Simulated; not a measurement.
The cost of calculations on LiAs

LiAs has 2 atoms, and is taken here with a charge of +1 and with spin multiplicity 2. A run at the full CI/aug-cc-pVDZ level (59 basis functions) needed 63 s, on 1 thread of an Arm Neoverse V1. Every run below took under five minutes.

Neighbour distances: Li–As 2.70 Å. The geometry need not be a minimum. Single points, run with an electronic-structure code.

Method          Basis                       Energy (hartree)  Correlation energy (hartree)  Wall time  Hardware                   Notes
PBE             aug-cc-pVDZ (59 functions)  −2242.69776       –                             13 s       1 thread, Arm Neoverse V1  unrestricted
r²SCAN          aug-cc-pVDZ (59 functions)  −2243.04882       –                             34 s       1 thread, Arm Neoverse V1  unrestricted
HF              aug-cc-pVDZ (59 functions)  −2241.39008       –                             3.3 s      1 thread, Arm Neoverse V1  unrestricted
B3LYP           aug-cc-pVDZ (59 functions)  −2243.11073       –                             15 s       1 thread, Arm Neoverse V1  unrestricted
PBE0            aug-cc-pVDZ (59 functions)  −2242.77119       –                             8.5 s      1 thread, Arm Neoverse V1  unrestricted
ωB97M-V         aug-cc-pVDZ (59 functions)  −2242.93596       –                             45 s       1 thread, Arm Neoverse V1  unrestricted
B2PLYP          aug-cc-pVDZ (59 functions)  −2242.63423       –                             14 s       1 thread, Arm Neoverse V1  15 frozen orbitals; unrestricted
MP2             aug-cc-pVDZ (59 functions)  −2241.43971       −0.04962                      6.5 s      1 thread, Arm Neoverse V1  15 frozen orbitals; unrestricted
RPA@PBE         aug-cc-pVDZ (59 functions)  −2241.50350       −0.12882                      20 s       1 thread, Arm Neoverse V1  15 frozen orbitals; unrestricted
SC-NEVPT2(3,3)  aug-cc-pVDZ (59 functions)  −2241.42942       –                             3.7 s      1 thread, Arm Neoverse V1  frozen core; restricted open-shell
CCSD(T)         aug-cc-pVDZ (59 functions)  −2241.44927       −0.09022                      8.0 s      1 thread, Arm Neoverse V1  15 frozen orbitals; restricted open-shell
CCSD(T)         def2-QZVPP (124 functions)  −2241.54750       −0.11569                      38 s       1 thread, Arm Neoverse V2  15 frozen orbitals; restricted open-shell
CCSDT(Q)        aug-cc-pVDZ (59 functions)  −2241.45030       −0.09124                      23 s       1 thread, Arm Neoverse V1  15 frozen orbitals; restricted open-shell
full CI         aug-cc-pVDZ (59 functions)  −2241.45034       –                             63 s       1 thread, Arm Neoverse V1  15 frozen orbitals; restricted open-shell

No ratio to PBE/aug-cc-pVDZ is drawn for the higher levels, because of different hardware or settings or searches for a lower state. ⟨S²⟩ of the unrestricted determinant reaches 1.70, against 0.75 for a pure spin state. CCSDT(Q)/aug-cc-pVDZ lies 1.03 millihartree below CCSD(T)/aug-cc-pVDZ.

The full CI/aug-cc-pVDZ run was launched with:
    dft run in.yaml --threads 1 --pin off --events-out ev --progress --plain --max-ram 2393MiB

Times are wall-clock times, each measured once on a host shared with other jobs, which makes it rough. The times of the program are those of a development build of December 2026. Unless noted, its times include a search for a lower state from other starts. Results belong to these settings; their convergence is not shown here.
